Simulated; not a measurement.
# The cost of calculations on Hf6Al2O15

The system is a periodic cell of composition Hf6Al2O15. A relaxation of cell and atoms at the r²SCAN level (23 atoms, 2×4×4 k mesh) finished in 3.4 min, on 8 threads of an Intel Xeon 6975P-C (Granite Rapids). Every run below took under ten minutes.

Starting cell: 23 atoms, space group P1, edges of 10.188, 5.151 and 5.276 Å, angles of 90°, 99.6° and 90°, 11.87 Å³ per atom. Relaxations of cell and atoms, computed with an electronic-structure code. Settings: a 2×4×4 k mesh; no spin polarisation.

| Method | Basis | Relaxed volume (Å³/atom) | Gap (eV) | Wall time | Hardware |
| --- | --- | --- | --- | --- | --- |
| PBE | PAW (an earlier set), 420 eV | 12.57 | 4.65 | 6.0 min | 10 threads, Intel Xeon at 2.6 GHz (Ice Lake) |
| PBEsol | PAW (an earlier set), 420 eV | 11.78 | 4.28 | 3.6 min | 10 threads, Intel Xeon at 2.6 GHz (Ice Lake) |
| r²SCAN | PAW (an earlier set), 500 eV | 11.89 | 4.98 | 3.4 min | 8 threads, Intel Xeon 6975P-C (Granite Rapids) |

No ratio to PBE is drawn for r²SCAN, since the runs differ in hardware and settings.

The r²SCAN run was launched with `dft run input.yaml --threads 8 --pin off --max-ram 24576MiB --backend cpu --events-out ev --progress --plain --runs-dir out`.

Each time is the wall time of a single run on a host shared with other jobs, which makes it rough. The times of the program are those of a development build of December 2026. Gaps are read on the k mesh, which can miss the band edges. The results hold for the settings shown, and need not be converged.
